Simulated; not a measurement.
# The cost of calculations on CuGeSiH5

CuGeSiH5 has 8 atoms, and is taken here as neutral and with spin multiplicity 1. A run at the r²SCAN-D4/def2-SVP level (106 basis functions) took 3.3 s, on 2 threads of an Arm Neoverse V1. Every run below took under ten seconds.

Neighbour distances include: Cu–Ge 2.44 Å, Ge–Si 2.35 Å, Ge–H 1.53 Å, Cu–H 1.54 Å. Single points, computed with an electronic-structure code. Each one ran with 2 threads of an Arm Neoverse V1.

| Method | Basis | Energy (hartree) | Wall time | Notes |
| --- | --- | --- | --- | --- |
| r²SCAN-D4 | def2-SVP (106 functions) | −4009.29723 | 3.3 s | no search from other starts |
| HF | STO-3G (50 functions) | −3960.45133 | 3.3 s |  |

No ratio is drawn from the two times, since the runs differ in settings.

The r²SCAN-D4/def2-SVP run was launched with `dft run input.yaml --threads 2 --pin off --max-ram 4350MiB --events-out events.jsonl --progress --plain --runs-dir runs`.

Times are wall-clock times, each measured once on a host shared with other jobs, which makes it rough. The program was a development build of December 2026, and later builds may differ in speed. Unless noted, its times include a search for a lower state from other starts. The results hold for the settings shown, and need not be converged.
